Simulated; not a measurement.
# What PBEsol and r²SCAN cost for GaSnAs2

The system is a crystal of composition GaSnAs2. A relaxation of cell and atoms at the r²SCAN level (4 atoms, 10×10×8 k mesh) finished in 4.0 min, on 1 thread of an Intel Xeon 6975P-C (Granite Rapids). Every run below took under five minutes.

Starting cell: 4 atoms, space group P-4m2, edges of 4.137, 4.137 and 5.899 Å, angles of 90°, 25.24 Å³ per atom. Relaxation of cell and atoms, computed with an electronic-structure code. Settings: plane waves to 500 eV with PAW; a 10×10×8 k mesh; no spin polarisation. r²SCAN took 4.0 min on 1 thread of an Intel Xeon 6975P-C (Granite Rapids). Result: relaxed volume 27.30 Å³/atom, no gap.

Starting cell: 4 atoms, space group P-4m2, edges of 4.128, 4.128 and 5.880 Å, angles of 90°, 25.05 Å³ per atom. Relaxation of cell and atoms, run with an electronic-structure code. Settings: plane waves to 420 eV with PAW; a 10×10×8 k mesh; no spin polarisation. PBEsol took 3.4 min on 1 thread of an Intel Xeon Platinum 8375C (Ice Lake). Result: relaxed volume 26.94 Å³/atom, no gap.

The r²SCAN run was launched with `dft run input.yaml --threads 1 --pin off --max-ram 2560MiB --backend cpu --events-out ev --progress --plain --runs-dir out`.

Times are wall-clock times, each measured once on a host shared with other jobs, which makes it rough. The program was a development build of December 2026, and later builds may differ in speed. The results hold for the settings shown, and need not be converged.
